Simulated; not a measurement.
# CH5ClZn at 12 levels of theory: results, times and hardware

CH5ClZn has 8 atoms, and is taken here as neutral and with spin multiplicity 1. A run at the CCSD(T)/def2-TZVPP level (207 basis functions) needed 24 s, on 4 threads of a virtual AMD Turin. Every run below took under a minute.

Neighbour distances include: Zn–Cl 2.58 Å, Zn–C 1.93 Å, Zn–H 1.67 to 1.87 Å, Cl–H 1.52 Å. The geometry comes from a search for a transition state. Single points, computed with an electronic-structure code. Each one ran with 4 threads of a virtual AMD Turin.

| Method | Basis | Energy (hartree) | Correlation energy (hartree) | HOMO–LUMO gap (eV) | Wall time | Notes |
| --- | --- | --- | --- | --- | --- | --- |
| BLYP-D4 | def2-TZVPP (207 functions) | −2280.77718 | – | – | 1.4 s |  |
| PBE-D4 | def2-TZVPP (207 functions) | −2280.20358 | – | – | 1.5 s |  |
| B97M-V | def2-TZVPP (207 functions) | −2280.24018 | – | – | 4.3 s |  |
| r²SCAN-D4 | def2-TZVPP (207 functions) | −2280.64724 | – | – | 2.4 s |  |
| HF | STO-3G (37 functions) | −2252.01216 | – | – | 0.75 s |  |
| B3LYP-D4 | def2-TZVPP (207 functions) | −2280.79546 | – | – | 1.7 s |  |
| PBE0-D4 | def2-TZVPP (207 functions) | −2280.26414 | – | 7.42 | 1.9 s |  |
| ωB97M-V | def2-TZVPP (207 functions) | −2280.55192 | – | – | 3.5 s |  |
| PBE-QIDH | def2-TZVPP (207 functions) | −2279.92300 | – | – | 2.1 s | 15 frozen orbitals |
| MP2 | def2-QZVPP (377 functions) | −2279.11126 | −0.99478 | – | 7.5 s | 15 frozen orbitals |
| RPA@PBE | def2-TZVPP (207 functions) | −2279.34945 | −1.35326 | – | 1.8 s | 15 frozen orbitals |
| CCSD(T) | def2-TZVPP (207 functions) | −2279.00607 | −0.94650 | – | 24 s | 15 frozen orbitals |

With matching settings and hardware, PBE-QIDH/def2-TZVPP took about 1.4 times as long as PBE-D4/def2-TZVPP, RPA@PBE/def2-TZVPP about 1.2 times and CCSD(T)/def2-TZVPP about 16 times. No ratio to PBE-D4/def2-TZVPP is drawn for MP2/def2-QZVPP, since the runs differ in settings.

The CCSD(T)/def2-TZVPP run was launched with `dft run in.yaml --threads 4 --pin off --events-out ev --progress --plain --max-ram 9574MiB`.

Times are wall-clock times, each measured once on a host shared with other jobs, which makes it rough. The times of the program are those of a development build of December 2026. Unless noted, its times include a search for a lower state from other starts. Results belong to these settings; their convergence is not shown here.
